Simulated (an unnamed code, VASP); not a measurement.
# What PBEsol and r²SCAN cost for Sr8HfZr7O24

The system is a periodic cell of composition Sr8HfZr7O24. A run at the r²SCAN level (40 atoms, 1×1×1 shifted k mesh) needed 50 min in VASP, with 1 MPI rank on an Intel Xeon Platinum 8259CL (Cascade Lake).

Cell: 40 atoms, space group P-1, edges of 8.171 Å, angles of 90°, 13.64 Å³ per atom. Single points with forces and stress, run with VASP 6.6.1. Settings: plane waves to 520 eV with PAW (Hf_pv, O, Sr_sv, Zr_sv); a 1×1×1 shifted k mesh; no spin polarisation; symmetry off. Each run used 1 MPI rank on an Intel Xeon Platinum 8259CL (Cascade Lake).
- PBEsol: 20 min; gap 4.34 eV, pressure 0.3 GPa, largest force 0.178 eV/Å
- r²SCAN: 50 min; gap 4.91 eV, pressure 2.7 GPa, largest force 0.270 eV/Å

With matching settings and hardware, r²SCAN took about 2.5 times as long as PBEsol. From PBEsol to r²SCAN the gap goes from 4.34 to 4.91 eV. The time of r²SCAN includes a first step with PBE, which took 16 min.

The cell is the same as above. Single point with forces, populations and analysis of states, run with the unnamed code. Settings: plane waves to 500 eV with PAW; a 1×1×1 shifted k mesh; no spin polarisation; symmetry off. r²SCAN result: gap 4.93 eV, largest force 0.076 eV/Å.

Each step of the r²SCAN (VASP) run was launched with `mpirun -np 1 vasp_std > vasp.out`.

Each time is the wall time of a single run on a shared host, where other jobs can slow it. The unnamed code was a development build of December 2026. Gaps are read on the k mesh, which can miss the band edges. The 1×1×1 mesh is coarse, and a denser one would cost more. The results hold for the settings shown, and need not be converged.
